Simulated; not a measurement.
# What PBE and CCSD(T) cost for CH9NOSi

CH9NOSi has 13 atoms, and is taken here as neutral and with spin multiplicity 1. A run at the CCSD(T)/def2-TZVPP level (261 basis functions) took 2.7 min, on 4 threads of an Intel Xeon at 2.5 GHz. Every run below took under five minutes.

Neighbour distances include: Si–O 1.66 Å, Si–C 1.85 Å, Si–H 1.49 Å, O–H 0.96 Å. No bond of normal length joins CH6OSi and NH3, which come within 2.22 Å. The geometry need not be a minimum. Single points, run with an electronic-structure code. Each one ran with 4 threads of an Intel Xeon at 2.5 GHz.

| Method | Basis | Energy (hartree) | Correlation energy (hartree) | HOMO–LUMO gap (eV) | Wall time | Notes |
| --- | --- | --- | --- | --- | --- | --- |
| BLYP-D4 | def2-TZVPP (261 functions) | −463.07764 | – | – | 3.6 s |  |
| PBE-D4 | def2-TZVPP (261 functions) | −462.76954 | – | – | 4.2 s |  |
| B97M-V | def2-TZVPP (261 functions) | −463.02633 | – | – | 12 s |  |
| r²SCAN-D4 | def2-TZVPP (261 functions) | −463.00983 | – | – | 5.5 s |  |
| HF | STO-3G (33 functions) | −455.81951 | – | – | 0.25 s |  |
| B3LYP-D4 | def2-TZVPP (261 functions) | −463.17837 | – | – | 4.3 s |  |
| PBE0-D4 | def2-TZVPP (261 functions) | −462.81455 | – | 7.77 | 4.6 s |  |
| ωB97M-V | def2-TZVPP (261 functions) | −463.02474 | – | – | 13 s |  |
| B2PLYP | def2-TZVPP (261 functions) | −462.87635 | – | – | 9.0 s | 8 frozen orbitals |
| MP2 | def2-QZVPP (511 functions) | −462.36512 | −0.84809 | – | 38 s | 8 frozen orbitals |
| RPA@PBE | def2-TZVPP (261 functions) | −462.77468 | −1.32188 | – | 9.6 s | 8 frozen orbitals |
| CCSD(T) | def2-TZVPP (261 functions) | −462.36314 | −0.86425 | – | 2.7 min | 8 frozen orbitals |

With matching settings and hardware, B2PLYP/def2-TZVPP took about 2.2 times as long as PBE-D4/def2-TZVPP, RPA@PBE/def2-TZVPP about 2.3 times and CCSD(T)/def2-TZVPP about 39 times. No ratio to PBE-D4/def2-TZVPP is drawn for MP2/def2-QZVPP, since the runs differ in settings.

The CCSD(T)/def2-TZVPP run was launched with `dft run in.yaml --threads 4 --pin off --events-out ev --progress --plain --max-ram 9574MiB`.

Each time is the wall time of a single run on a host shared with other jobs, which makes it rough. The times of the program are those of a development build of December 2026. Unless noted, its times include a search for a lower state from other starts. The results hold for the settings shown, and need not be converged.
